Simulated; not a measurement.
# Timings for C2H9AlN2: r²SCAN, CCSD(T) and more

C2H9AlN2 (SMILES [CH3][Al]([NH2])[CH2]N) has 14 atoms, and is taken here as neutral and with spin multiplicity 1. A run at the CCSD(T)/def2-SVP level (119 basis functions) finished in 5.7 s, on 2 threads of an Intel Xeon 6975P-C (Granite Rapids). Every run below took under ten seconds.

Neighbour distances include: Al–N 1.78 Å, Al–C 1.96 to 1.98 Å, C–N 1.47 Å, N–H 1.01 to 1.02 Å. Single points, run with an electronic-structure code. Each one ran with 2 threads of an Intel Xeon 6975P-C (Granite Rapids).

| Method | Basis | Energy (hartree) | Correlation energy (hartree) | Wall time | Notes |
| --- | --- | --- | --- | --- | --- |
| MP2 | def2-TZVPP (292 functions) | −432.78207 | −0.86907 | 4.8 s | 9 frozen orbitals |
| CCSD(T) | def2-SVP (119 functions) | −432.38290 | −0.77727 | 5.7 s | 9 frozen orbitals |

No cost ratio is given, since the runs differ in settings.

Another geometry was used too. Neighbour distances include: Al–N 1.78 Å, Al–C 1.99 to 2.02 Å, C–N 1.47 Å, N–H 1.01 to 1.02 Å. Single point, run with an electronic-structure code. Settings: def2-SVP (119 functions); no search from other starts. r²SCAN-D4 took 1.2 s on 2 threads of an Intel Xeon 6975P-C (Granite Rapids). Result: energy −433.23057 hartree, HOMO–LUMO gap 4.76 eV.

The CCSD(T)/def2-SVP run was launched with `dft run input.yaml --threads 2 --pin off --max-ram 5220MiB --events-out events.jsonl --progress --plain --runs-dir runs`.

Times are wall-clock times, each measured once on a host shared with other jobs, which makes it rough. The times of the program are those of a development build of December 2026. Unless noted, its times include a search for a lower state from other starts. Results belong to these settings; their convergence is not shown here.
